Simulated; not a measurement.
# InH2S2F at 2 levels of theory: results, times and hardware

InH2S2F has 6 atoms, and is taken here as neutral and with spin multiplicity 1. A run at the r²SCAN-D4/def2-SVP level (86 basis functions) needed 1.9 s, on 2 threads of an Arm Neoverse V1.

Neighbour distances: In–S 2.84 to 2.89 Å, In–F 2.49 Å, S–S 1.93 Å. No bond of normal length joins InS2F, H and H, which come within 0.80 Å. Single points, computed with an electronic-structure code. Each run used 2 threads of an Arm Neoverse V1.
- r²SCAN-D4 (def2-SVP, 86 functions; no search from other starts; core potential): 1.9 s; energy −1087.19346 hartree, HOMO–LUMO gap 1.13 eV
- HF (STO-3G, 52 functions): 0.91 s; energy −6568.24811 hartree

No cost ratio is given, since the runs differ in settings.

The r²SCAN-D4/def2-SVP run was launched with `dft run input.yaml --threads 2 --pin off --max-ram 5220MiB --events-out events.jsonl --progress --plain --runs-dir runs`.

Times are wall-clock times, each measured once on a shared host, where other jobs can slow it. The times of the program are those of a development build of December 2026. Unless noted, its times include a search for a lower state from other starts. The results hold for the settings shown, and need not be converged.
